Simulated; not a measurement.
# What LDA and CCSD(T) cost for C2H9GeP

C2H9GeP (SMILES [CH3][GeH]([CH3])[PH2]) has 13 atoms, and is taken here as neutral and with spin multiplicity 1. A run at the CCSD(T)/def2-TZVPP level (278 basis functions) needed 60 s, on 4 threads of an Intel Xeon 6975P-C (Granite Rapids). Every run below took under five minutes.

Neighbour distances include: Ge–P 2.33 Å, Ge–C 1.96 Å, Ge–H 1.55 Å, P–H 1.42 Å. Single points, run with an electronic-structure code. Hardware for each run: 4 threads of an Intel Xeon 6975P-C (Granite Rapids).

| Method | Basis | Energy (hartree) | Correlation energy (hartree) | HOMO–LUMO gap (eV) | Dipole (D) | Wall time | Notes |
| --- | --- | --- | --- | --- | --- | --- | --- |
| LDA | def2-TZVPP (278 functions) | −2494.81874 | – | 5.64 | – | 0.95 s |  |
| revPBE-D4 | def2-TZVPP (278 functions) | −2499.82028 | – | 5.78 | – | 1.4 s |  |
| B97M-V | def2-TZVPP (278 functions) | −2499.57269 | – | 6.21 | – | 5.5 s |  |
| r²SCAN-D4 | def2-TZVPP (278 functions) | −2499.95826 | – | 6.29 | 1.52 | 3.0 s | also forces |
| HSE06-D4 | def2-TZVPP (278 functions) | −2499.54519 | – | 6.90 | – | 2.6 s |  |
| PBE0-D4 | def2-TZVPP (278 functions) | −2499.55800 | – | 7.66 | – | 2.2 s |  |
| r²SCAN0-D4 | def2-TZVPP (278 functions) | −2499.93077 | – | 8.03 | – | 3.0 s |  |
| PBE-QIDH | def2-TZVPP (278 functions) | −2499.12817 | – | – | – | 4.6 s | 16 frozen orbitals |
| MP2 | def2-QZVPP (543 functions) | −2498.27665 | −1.08202 | – | – | 20 s | 16 frozen orbitals |
| RPA@PBE | def2-TZVPP (278 functions) | −2498.41345 | −1.33432 | – | – | 4.2 s | 16 frozen orbitals |
| CCSD(T) | def2-TZVPP (278 functions) | −2498.00965 | −0.87022 | – | – | 60 s | 16 frozen orbitals |

With matching settings and hardware, PBE-QIDH/def2-TZVPP took about 3.2 times as long as revPBE-D4/def2-TZVPP, RPA@PBE/def2-TZVPP about 2.9 times and CCSD(T)/def2-TZVPP about 41 times. No ratio to revPBE-D4/def2-TZVPP is drawn for r²SCAN-D4/def2-TZVPP or MP2/def2-QZVPP, since the runs differ in settings.

The CCSD(T)/def2-TZVPP run was launched with `dft run in.yaml --threads 4 --pin off --events-out ev --progress --plain --max-ram 10444MiB`.

Times are wall-clock times, each measured once on a shared host, where other jobs can slow it. The program was a development build of December 2026, and later builds may differ in speed. Unless noted, its times include a search for a lower state from other starts. Results belong to these settings; their convergence is not shown here.
